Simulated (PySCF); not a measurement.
# How long does B3LYP take for C7H15P?

C7H15P (SMILES CP1CCCCCC1) has 23 atoms, and is taken here as neutral and with spin multiplicity 1. An NMR calculation at the B3LYP/pcSseg-1 level (218 basis functions) needed 40 s in PySCF, on 1 thread of an Arm Neoverse V1.

Neighbour distances: C–P 1.85 to 1.86 Å, C–C 1.52 to 1.53 Å, C–H 1.10 to 1.11 Å. NMR calculations, run with PySCF 2.14.0 (with in-house routines). Settings: pcSseg-1 (218 functions); density fitting. Hardware for each run: 1 thread of an Arm Neoverse V1.
- B3LYP: 40 s; mean C shielding 147.6 ppm, mean H shielding 30.05 ppm, HOMO–LUMO gap 7.03 eV
- PBE0 (continuum solvent, dimethylsulfoxide): 41 s; mean C shielding 155.0 ppm, mean H shielding 29.86 ppm, HOMO–LUMO gap 7.71 eV

No ratio is drawn from the two times, since the runs differ in settings.

Each time is the wall time of a single run on a host shared with other jobs, which makes it rough. The results hold for the settings shown, and need not be converged.
